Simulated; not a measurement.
# How long does PBE0 take for C16H27Cl7?

C16H27Cl7 (SMILES CCC(Cl)CC(Cl)CC(Cl)CC(Cl)CC(Cl)CC(Cl)CC(C)Cl) has 50 atoms, and is taken here as neutral and with spin multiplicity 3, which need not be its ground state. A run at the PBE0-D4/def2-TZVP level (917 basis functions) finished in 49 s, on one NVIDIA H100 GPU and 2 threads of an AMD EPYC 7R13 (Zen 3). Every run below took under a minute.

Neighbour distances: C–Cl 1.83 to 1.85 Å, C–C 1.52 to 1.54 Å, C–H 1.11 Å. Single points, run with an electronic-structure code. Settings: unrestricted; no search from other starts; density fitting. Each one ran with one NVIDIA H100 GPU and 2 threads of an AMD EPYC 7R13 (Zen 3).

| Method | Basis | Energy (hartree) | Wall time | Notes |
| --- | --- | --- | --- | --- |
| PBE-D4 | def2-TZVP (917 functions) | −3845.39624 | 26 s | started from an earlier run |
| PBE0-D4 | def2-TZVP (917 functions) | −3845.72559 | 49 s |  |
| ωB97 | 6-31G* (404 functions) | −3846.94937 | 30 s |  |

No ratio to PBE-D4/def2-TZVP is drawn for PBE0-D4/def2-TZVP or ωB97/6-31G*, since the runs differ in settings.

The PBE0-D4/def2-TZVP run was launched with `dft run in.yaml --threads 2 --pin off --events-out ev --progress --plain --max-ram 32768MiB --backend cuda --devices 0, --max-vram 18GiB`.

Times are wall-clock times, each measured once on a host shared with other jobs, which makes it rough. Other jobs may have used the GPU too. The times of the program are those of a development build of December 2026. Results belong to these settings; their convergence is not shown here.
